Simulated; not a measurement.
# What PBE and r²SCAN cost for NbWS4

The system is a crystal of composition NbWS4. A run at the r²SCAN level (6 atoms, 6×10×6 k mesh) needed 2.2 min, on 1 thread of an Intel Xeon at 2.5 GHz (Skylake/Cascade Lake). Every run below took under ten minutes.

Cell: 6 atoms, space group Pm, edges of 5.689, 3.277 and 7.068 Å, angles of 90°, 105.9° and 90°, 21.12 Å³ per atom. Single points with forces and stress, computed with an electronic-structure code. Settings: a 6×10×6 k mesh; no spin polarisation. Each one ran with 1 thread of an Intel Xeon at 2.5 GHz (Skylake/Cascade Lake).
- PBE (plane waves to 420 eV with PAW; also bands on a path, DOS, Bader charges, populations and fields on a grid): 7.9 min; no gap, pressure 0.0 GPa, largest force 0.003 eV/Å
- r²SCAN (plane waves to 500 eV with PAW): 2.2 min; no gap, pressure −1.3 GPa, largest force 0.197 eV/Å

No ratio is drawn from the two times, since the runs differ in settings.

The r²SCAN run was launched with `dft run input.yaml --threads 1 --pin off --max-ram 2560MiB --backend cpu --events-out ev --progress --plain --runs-dir out`.

Each time is the wall time of a single run on a shared host, where other jobs can slow it. The times of the program are those of a development build of December 2026. The results hold for the settings shown, and need not be converged.
